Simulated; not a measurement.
# How long does CCSDT(Q) take for WNH?

WNH has 3 atoms, and is taken here with a charge of +1 and with spin multiplicity 8, which need not be its ground state. A run at the CCSDT(Q)/def2-TZVPP level (101 basis functions) needed 20 s, on one NVIDIA H100 GPU and 2 threads of an AMD EPYC 7R13 (Zen 3).

Neighbour distances: W–N 2.06 Å, N–H 1.03 Å. Single points, computed with an electronic-structure code. Settings: unrestricted; core potential.

| Method | Basis | Energy (hartree) | Correlation energy (hartree) | Wall time | Hardware | Notes |
| --- | --- | --- | --- | --- | --- | --- |
| PBE | def2-TZVPP (101 functions) | −121.88001 | – | 2.2 s | 1 × NVIDIA H100 + 2 threads, AMD EPYC 7R13 (Zen 3) |  |
| r²SCAN | def2-TZVPP (101 functions) | −121.93987 | – | 2.8 s | 1 × NVIDIA H100 + 2 threads, AMD EPYC 7R13 (Zen 3) | also forces |
| HF | def2-TZVPP (101 functions) | −121.10089 | – | 1.0 s | 1 thread, AMD EPYC 7R13 (Zen 3) |  |
| B3LYP | def2-TZVPP (101 functions) | −121.93374 | – | 2.6 s | 1 × NVIDIA H100 + 2 threads, AMD EPYC 7R13 (Zen 3) |  |
| BHLYP | def2-TZVPP (101 functions) | −121.78033 | – | 3.2 s | 1 × NVIDIA H100 + 2 threads, AMD EPYC 7R13 (Zen 3) |  |
| ωB97M-V | def2-TZVPP (101 functions) | −121.80957 | – | 6.5 s | 1 × NVIDIA H100 + 2 threads, AMD EPYC 7R13 (Zen 3) | also forces |
| B2PLYP | def2-TZVPP (101 functions) | −121.67912 | – | 3.5 s | 1 × NVIDIA H100 + 2 threads, AMD EPYC 7R13 (Zen 3) | 5 frozen orbitals |
| MP2 | def2-SVP (51 functions) | −121.17214 | −0.14899 | 0.61 s | 1 thread, Intel Xeon Platinum 8488C (Sapphire Rapids) | 5 frozen orbitals |
| RPA@PBE | def2-TZVPP (101 functions) | −121.48885 | −0.40901 | 3.8 s | 1 × NVIDIA H100 + 2 threads, AMD EPYC 7R13 (Zen 3) | 5 frozen orbitals |
| CCSD(T) | def2-TZVPP (101 functions) | −121.33221 | −0.23132 | 15 s | 1 × NVIDIA H100 + 2 threads, AMD EPYC 7R13 (Zen 3) | 5 frozen orbitals |
| CCSD(T) | def2-QZVPP (168 functions) | −121.34939 | −0.24521 | 11 s | 1 × NVIDIA H100 + 2 threads, AMD EPYC 7R13 (Zen 3) | 5 frozen orbitals |
| CCSDT(Q) | def2-TZVPP (101 functions) | −121.33314 | −0.23225 | 20 s | 1 × NVIDIA H100 + 2 threads, AMD EPYC 7R13 (Zen 3) | 5 frozen orbitals |

No ratio to PBE/def2-TZVPP is drawn for the higher levels, because of different hardware or settings or searches for a lower state. CCSDT(Q)/def2-TZVPP lies 0.93 millihartree below CCSD(T)/def2-TZVPP. A busy host probably lengthened the run of CCSD(T)/def2-TZVPP.

The CCSDT(Q)/def2-TZVPP run was launched with `dft run in.yaml --threads 2 --pin off --events-out ev --progress --plain --max-ram 16896MiB --backend cuda --devices 0, --max-vram 18GiB`.

Each time is the wall time of a single run on a shared host, where other jobs can slow it. Other jobs may have used the GPU too. The times of the program are those of a development build of December 2026. Unless noted, its times include a search for a lower state from other starts. Results belong to these settings; their convergence is not shown here.
